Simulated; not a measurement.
# What PBE and r²SCAN cost for Cu2HgSnSe4

The system is a crystal of composition Cu2HgSnSe4. A run at the r²SCAN level (8 atoms, 6×6×6 k mesh) took 59 s, on 2 threads of an Arm Neoverse V2. Every run below took under a minute.

Cell: 8 atoms, space group I-42m, edges of 7.083 Å, angles of 131.1°, 131.1° and 71.7°, 24.69 Å³ per atom. Single points with forces, stress and bands on a path, run with an electronic-structure code. Settings: a 6×6×6 k mesh; no spin polarisation. Each run used 2 threads of an Arm Neoverse V2.

| Method | Basis | Gap (eV) | Pressure (GPa) | Largest force (eV/Å) | Wall time |
| --- | --- | --- | --- | --- | --- |
| PBE | PAW, 420 eV | none | 2.1 | 0.166 | 29 s |
| r²SCAN | PAW, 500 eV | none | 0.0 | 0.001 | 59 s |

No cost ratio is given, since the runs differ in settings.

The r²SCAN run was launched with `dft run input.yaml --threads 2 --pin off --max-ram 3686MiB --backend cpu --events-out ev --progress --plain --runs-dir out`.

Each time is the wall time of a single run on a shared host, where other jobs can slow it. The times of the program are those of a development build of December 2026. Results belong to these settings; their convergence is not shown here.
